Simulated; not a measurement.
How long does HSE06 take for Li32NF31?

The system is a supercell of composition Li32NF31 with a charge of +1 per cell. A run at the HSE06 level (64 atoms, 1×1×1 shifted k mesh) needed 18 s, on one NVIDIA GB200 GPU and 8 threads of an Arm Neoverse V2. Every run below took under a minute.

Cell: 64 atoms, edges of 8.015 Å, angles of 90°, 8.05 Å³ per atom. Single point with forces, populations and analysis of states, run with an electronic-structure code. Settings: plane waves to 420 eV with PAW; a 1×1×1 shifted k mesh; spin-polarised; symmetry off; total moment held. HSE06 took 18 s on one NVIDIA GB200 GPU and 8 threads of an Arm Neoverse V2. Result: gap 3.58 eV, largest force 0.277 eV/Å, net moment 1.00 μB.

Starting cell: 64 atoms, edges of 8.015 Å, angles of 90°, 8.05 Å³ per atom. Its atoms' positions may differ from those above. Relaxation of the atoms, computed with an electronic-structure code. Further output: populations. Settings: plane waves to 420 eV with PAW; a 1×1×1 shifted k mesh; spin-polarised; symmetry off. PBEsol took 31 s on 7 threads of an Arm Neoverse V2. Result: gap 2.51 eV, net moment 3.00 μB.

The HSE06 run was launched with:
    dft run in.yaml --threads 8 --pin off --max-ram 118750MiB --runs-dir r --events-out ev --progress --plain --backend cuda --devices 0, --max-vram 170GiB

Times are wall-clock times, each measured once on a shared host, where other jobs can slow it. Other jobs may have used the GPU too. The times of the program are those of a development build of December 2026. With spin, its times can include a search for a lower state. Gaps lie between the cell's highest filled and lowest empty level on the k mesh. The 1×1×1 mesh is coarse, and a denser one would cost more. Results belong to these settings; their convergence is not shown here.
